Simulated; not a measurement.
# Li2N: results and run times by method

Li2N has 3 atoms, and is taken here with a charge of +1 and with spin multiplicity 3, which need not be its ground state. A run at the PBE0-D4/def2-TZVP level (59 basis functions) finished in 0.40 s, on 4 threads of an Arm Neoverse V2. Every run below took under ten seconds.

Neighbour distances: Li–N 1.75 Å. Single points, run with an electronic-structure code. Settings: def2-TZVP (59 functions); unrestricted; no search from other starts. Each one ran with 4 threads of an Arm Neoverse V2.

| Method | Energy (hartree) | Wall time | Notes |
| --- | --- | --- | --- |
| PBE-D4 | −69.42115 | 0.35 s | started from an earlier run |
| r²SCAN-D4 | −69.50042 | 0.90 s | started from an earlier run |
| PBE0-D4 | −69.43807 | 0.40 s |  |

No ratio to PBE-D4 is drawn for r²SCAN-D4 or PBE0-D4, because of different settings or a start from an earlier run.

The PBE0-D4 run was launched with `dft run in.yaml --threads 4 --pin off --events-out ev --progress --plain --max-ram 3916MiB`.

Times are wall-clock times, each measured once on a host shared with other jobs, which makes it rough. The times of the program are those of a development build of December 2026. The results hold for the settings shown, and need not be converged.
